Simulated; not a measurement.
What PBE and PBE0 cost for Cu2Cl2

Cu2Cl2 has 4 atoms, and is taken here as neutral and with spin multiplicity 5, which need not be its ground state. A run at the PBE0-D4/def2-TZVP level (164 basis functions) finished in 9.0 s, on 4 threads of an Arm Neoverse V2, building on an earlier run.

Neighbour distances: Cu–Cl 2.33 Å. Single points, run with an electronic-structure code. Settings: unrestricted; no search from other starts. Hardware for each run: 4 threads of an Arm Neoverse V2.

Method     Basis                      Energy (hartree)  Wall time  Notes
BLYP-D4    def2-TZVP (164 functions)  −4201.61774       3.8 s      started from an earlier run
PBE-D4     def2-TZVP (164 functions)  −4200.55979       4.1 s      started from an earlier run
r²SCAN-D4  def2-TZVP (164 functions)  −4201.34332       11 s       started from an earlier run
HF         STO-3G (54 functions)      −4150.23141       2.9 s
BHLYP-D4   def2-TZVP (164 functions)  −4201.32560       11 s       started from an earlier run
PBE0-D4    def2-TZVP (164 functions)  −4200.62797       9.0 s      started from an earlier run

No ratio to PBE-D4/def2-TZVP is drawn for r²SCAN-D4/def2-TZVP, BHLYP-D4/def2-TZVP or PBE0-D4/def2-TZVP, because of a start from an earlier run. ⟨S²⟩ of the unrestricted determinant reaches 7.20, against 6.00 for a pure spin state.

The PBE0-D4/def2-TZVP run was launched with:
    dft run in.yaml --threads 4 --pin off --events-out ev --progress --plain --max-ram 4787MiB

Each time is the wall time of a single run on a shared host, where other jobs can slow it. The program was a development build of December 2026, and later builds may differ in speed. Results belong to these settings; their convergence is not shown here.
